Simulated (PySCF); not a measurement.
# What WP04 and PBE0 cost for C6H21BN3P

C6H21BN3P (SMILES [BH3-][P+](N(C)C)(N(C)C)N(C)C) has 32 atoms, and is taken here as neutral and with spin multiplicity 1. An NMR calculation at the PBE0/pcSseg-1 level (299 basis functions) finished in 1.9 min in PySCF, on 1 thread of an Arm Neoverse V1. Every run below took under five minutes.

Neighbour distances include: P–N 1.68 to 1.71 Å, B–P 1.90 Å, C–N 1.44 to 1.45 Å, C–H 1.10 to 1.11 Å. NMR calculations, run with PySCF 2.14.0 (with in-house routines). Settings: pcSseg-1 (299 functions); density fitting. Each run used 1 thread of an Arm Neoverse V1.

| Method | Mean C shielding (ppm) | Mean H shielding (ppm) | HOMO–LUMO gap (eV) | Wall time | Notes |
| --- | --- | --- | --- | --- | --- |
| PBE0 | 147.6 | 29.04 | 7.31 | 1.9 min | also field gradients |
| WP04 | 134.2 | 29.43 | 7.05 | 1.8 min |  |

No ratio is drawn from the two times, since the runs differ in settings.

Times are wall-clock times, each measured once on a shared host, where other jobs can slow it. Results belong to these settings; their convergence is not shown here.
